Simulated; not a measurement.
# WCl6 at 2 levels of theory: results, times and hardware

The system is WCl6 in a periodic box. A relaxation of the atoms at the r²SCAN-D4 level (7 atoms, 1×1×1 k mesh) finished in 36 s, on 8 threads of an Intel Xeon 6975P-C (Granite Rapids).

Starting cell: 7 atoms, edges of 14.000 Å, angles of 90°. Relaxations of the atoms, run with an electronic-structure code. Further output: fields on a grid. Settings: a 1×1×1 k mesh; no spin polarisation. Each run used 8 threads of an Intel Xeon 6975P-C (Granite Rapids).
- PBE-D4 (plane waves to 420 eV with PAW): 8.9 s; gap 2.14 eV
- r²SCAN-D4 (plane waves to 500 eV with PAW): 36 s; gap 2.39 eV

No cost ratio is given, since the runs differ in settings.

The r²SCAN-D4 run was launched with `dft run input.yaml --threads 8 --pin off --max-ram 24576MiB --backend cpu --events-out ev --progress --plain --runs-dir out`.

Each time is the wall time of a single run on a shared host, where other jobs can slow it. The times of the program are those of a development build of December 2026. Gaps lie between the cell's highest filled and lowest empty level on the k mesh. Results belong to these settings; their convergence is not shown here.
